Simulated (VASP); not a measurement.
# How long does r²SCAN take for Pd2NiAl3?

The system is a crystal of composition Pd2NiAl3. A run at the r²SCAN level (6 atoms, 12×12×8 k mesh) took 10 min in VASP, with 1 MPI rank on an Intel Xeon 6975P-C (Granite Rapids).

Cell: 6 atoms, space group P-3m1, edges of 4.271, 4.271 and 5.243 Å, angles of 90°, 90° and 120°, 13.81 Å³ per atom. Single points with forces and stress, computed with VASP 6.6.1. Settings: a 12×12×8 k mesh.
- PBE (plane waves to 600 eV with PAW (Al, Ni, Pd); no spin polarisation; also fields on a grid): 5.3 min with 1 MPI rank on an AMD EPYC (Zen 5); no gap, pressure 0.0 GPa, largest force 0.012 eV/Å
- PBEsol (plane waves to 600 eV with PAW (Al, Ni, Pd); spin-polarised; also populations and fields on a grid): 4.9 min with 4 MPI ranks on an Intel Xeon Platinum 8488C (Sapphire Rapids); no gap, pressure −5.0 GPa, largest force 0.020 eV/Å
- r²SCAN (plane waves to 520 eV with PAW (Al, Ni, Pd); no spin polarisation): 10 min with 1 MPI rank on an Intel Xeon 6975P-C (Granite Rapids); no gap, pressure −4.2 GPa, largest force 0.019 eV/Å

No ratio to PBE is drawn for r²SCAN, since the runs differ in hardware and settings. The time of r²SCAN includes a first step with PBE, which took 2.8 min. A busy host probably lengthened the runs of PBEsol and r²SCAN.

Each step of the r²SCAN run was launched with `mpirun -np 1 vasp_std > vasp.out`.

Times are wall-clock times, each measured once on a host shared with other jobs, which makes it rough. Some runs may not have reached the lowest state. The results hold for the settings shown, and need not be converged.
